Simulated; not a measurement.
What PBE and CCSD(T) cost for Al9B

Al9B has 10 atoms, and is taken here as neutral and with spin multiplicity 1. A run at the CCSD(T)/def2-SVP level (176 basis functions) finished in 43 s, on 4 threads of an Arm Neoverse V1, building on an earlier run. Every run below took under a minute.

Neighbour distances: Al–Al 2.56 to 2.97 Å, Al–B 2.07 to 2.28 Å. Single points, run with an electronic-structure code. Settings: no search from other starts. Each one ran with 4 threads of an Arm Neoverse V1.

Method     Basis                      Energy (hartree)  Correlation energy (hartree)  HOMO–LUMO gap (eV)  Wall time  Notes
PBE-D4     def2-TZVP (364 functions)  −2205.66355       –                             0.82                15 s       started from an earlier run
r²SCAN-D4  def2-TZVP (364 functions)  −2206.60714       –                             0.93                29 s       started from an earlier run
HF         6-31G (126 functions)      −2201.55841       –                             5.39                2.4 s
B3LYP-D4   def2-TZVP (364 functions)  −2207.00107       –                             1.74                30 s       started from an earlier run
PBE0-D4    def2-TZVP (364 functions)  −2205.82724       –                             1.95                37 s       started from an earlier run
MP2        def2-TZVP (364 functions)  −2202.78823       −0.93078                      –                   41 s       46 frozen orbitals; started from an earlier run
CCSD(T)    def2-SVP (176 functions)   −2201.91627       −0.84115                      –                   43 s       46 frozen orbitals; started from an earlier run

No ratio to PBE-D4/def2-TZVP is drawn for the higher levels, because of different settings or a start from an earlier run.

The CCSD(T)/def2-SVP run was launched with:
    dft run in.yaml --threads 4 --pin off --events-out ev --progress --plain --max-ram 6963MiB

Times are wall-clock times, each measured once on a shared host, where other jobs can slow it. The program was a development build of December 2026, and later builds may differ in speed. Results belong to these settings; their convergence is not shown here.
